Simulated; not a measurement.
# Timings for Ca3Al2Ge3: PBE and r²SCAN

The system is a periodic cell of composition Ca3Al2Ge3. A run at the r²SCAN level (32 atoms, 3×8×3 k mesh) finished in 77 s, on 4 threads of an Intel Xeon 6975P-C (Granite Rapids). Every run below took under five minutes.

Starting cell: 32 atoms, space group Pnma, edges of 11.392, 4.336 and 14.780 Å, angles of 90°, 22.82 Å³ per atom. Relaxation of the atoms, computed with an electronic-structure code. Further output: populations and field gradients. Settings: plane waves to 420 eV with PAW; a 3×8×3 k mesh; no spin polarisation. PBE took 1.7 min on 4 threads of an Intel Xeon 6975P-C (Granite Rapids). Result: no gap.

Cell: 32 atoms, space group Pnma, edges of 11.392, 4.336 and 14.780 Å, angles of 90°, 22.82 Å³ per atom. Single point with forces, stress, populations and field gradients, computed with an electronic-structure code. Settings: plane waves to 500 eV with PAW; a 3×8×3 k mesh; no spin polarisation. r²SCAN took 77 s on 4 threads of an Intel Xeon 6975P-C (Granite Rapids). Result: no gap, pressure −0.2 GPa, largest force 0.139 eV/Å.

The r²SCAN run was launched with `dft run input.yaml --threads 4 --pin off --max-ram 8192MiB --backend cpu --events-out ev --progress --plain --runs-dir out`.

Each time is the wall time of a single run on a shared host, where other jobs can slow it. The program was a development build of December 2026, and later builds may differ in speed. The results hold for the settings shown, and need not be converged.
